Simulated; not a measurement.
# Al2Sn2H6 at 2 levels of theory: results, times and hardware

Al2Sn2H6 has 10 atoms, and is taken here as neutral and with spin multiplicity 1. A run at the r²SCAN-D4/def2-SVP level (118 basis functions) needed 4.2 s, on 2 threads of an Arm Neoverse V1. Every run below took under ten seconds.

Neighbour distances: Sn–Sn 2.72 Å, Al–Sn 2.71 to 2.86 Å, Al–Al 2.75 Å, Al–H 1.56 to 1.63 Å. No bond of normal length joins Al2Sn2H5 and H, which come within 2.03 Å. Single points, computed with an electronic-structure code. Hardware for each run: 2 threads of an Arm Neoverse V1.

| Method | Basis | Energy (hartree) | Wall time | Notes |
| --- | --- | --- | --- | --- |
| r²SCAN-D4 | def2-SVP (118 functions) | −916.93671 | 4.2 s | no search from other starts; core potential |
| HF | STO-3G (78 functions) | −12407.89824 | 2.3 s |  |

No cost ratio is given, since the runs differ in settings.

The r²SCAN-D4/def2-SVP run was launched with `dft run input.yaml --threads 2 --pin off --max-ram 4350MiB --events-out events.jsonl --progress --plain --runs-dir runs`.

Times are wall-clock times, each measured once on a shared host, where other jobs can slow it. The program was a development build of December 2026, and later builds may differ in speed. Unless noted, its times include a search for a lower state from other starts. Results belong to these settings; their convergence is not shown here.
